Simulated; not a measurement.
# C2H2F3 at 9 levels of theory: results, times and hardware

C2H2F3 (SMILES F[CH+]C(F)F) has 7 atoms, and is taken here with a charge of +1 and with spin multiplicity 1. A run at the MP2/def2-QZVPP level (340 basis functions) finished in 13 s, on 4 threads of an Intel Xeon at 2.7 GHz. Every run below took under a minute.

Neighbour distances: C–F 1.23 to 1.37 Å, C–C 1.51 Å, C–H 1.09 to 1.10 Å. Single points, run with an electronic-structure code. Hardware for each run: 4 threads of an Intel Xeon at 2.7 GHz.

| Method | Basis | Energy (hartree) | Correlation energy (hartree) | Wall time | Notes |
| --- | --- | --- | --- | --- | --- |
| LDA | def2-TZVPP | −374.08978 | – | 1.0 s |  |
| PBE-D4 | def2-TZVPP | −376.32543 | – | 1.3 s |  |
| r²SCAN-D4 | def2-TZVPP | −376.53069 | – | 2.0 s |  |
| B3LYP-D4 | def2-TZVPP | −376.69946 | – | 1.8 s |  |
| PBE0-D4 | def2-SVP (80 functions) | −375.86801 | – | 0.70 s |  |
| ωB97M-V | def2-TZVPP | −376.59588 | – | 4.0 s |  |
| B2PLYP | def2-TZVPP | −376.47005 | – | 3.3 s | 5 frozen orbitals |
| MP2 | def2-QZVPP (340 functions) | −376.13465 | −1.12189 | 13 s | 5 frozen orbitals |
| CCSD(T) | def2-TZVPP | −376.07980 | −1.08373 | 51 s | 5 frozen orbitals |

On like hardware and at like settings, ωB97M-V/def2-TZVPP took about 3.1 times as long as PBE-D4/def2-TZVPP, B2PLYP/def2-TZVPP about 2.5 times and CCSD(T)/def2-TZVPP about 40 times. No ratio to PBE-D4/def2-TZVPP is drawn for PBE0-D4/def2-SVP or MP2/def2-QZVPP, since the runs differ in settings.

The MP2/def2-QZVPP run was launched with `dft run input.yaml --threads 4 --pin off --max-ram 10240MiB --backend cpu --events-out ev --progress --plain --runs-dir out`.

Each time is the wall time of a single run on a host shared with other jobs, which makes it rough. The program was a development build of December 2026, and later builds may differ in speed. Unless noted, its times include a search for a lower state from other starts. Results belong to these settings; their convergence is not shown here.
